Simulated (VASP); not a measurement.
# The cost of calculations on Hf4CoSi3O16

The system is a supercell of composition Hf4CoSi3O16 with a charge of −2 per cell. A run at the HSE06 level (24 atoms, 1×1×1 shifted k mesh) took 11 min in VASP, with 1 MPI rank on an AMD EPYC (Zen 5).

Cell: 24 atoms, edges of 6.647, 6.647 and 6.015 Å, angles of 90°, 11.07 Å³ per atom. Single points with forces, stress and populations, computed with VASP 6.6.1. Settings: plane waves to 520 eV with PAW (Co, Hf_pv, O, Si); spin-polarised; total moment held.

| Method | k mesh | Largest force (eV/Å) | Net moment (μB) | Wall time | Hardware | Notes |
| --- | --- | --- | --- | --- | --- | --- |
| PBE | 1×1×1 | 0.606 | 3.00 | 2.0 min | 1 MPI rank, Intel Xeon | also fields on a grid |
| HSE06 | 1×1×1 shifted | 0.548 | 3.00 | 11 min | 1 MPI rank, AMD EPYC (Zen 5) | PRECFOCK = Fast; symmetry off; also field gradients |

No cost ratio is given, since the runs differ in hardware and settings. The forces show that the atoms are well away from equilibrium. The time of HSE06 includes a first step with PBE, which took 1.8 min.

Each step of the HSE06 run was launched with `mpirun -np 1 vasp_std > vasp.out`.

Times are wall-clock times, each measured once on a host shared with other jobs, which makes it rough. The 1×1×1 mesh is coarse, and a denser one would cost more. The results hold for the settings shown, and need not be converged.
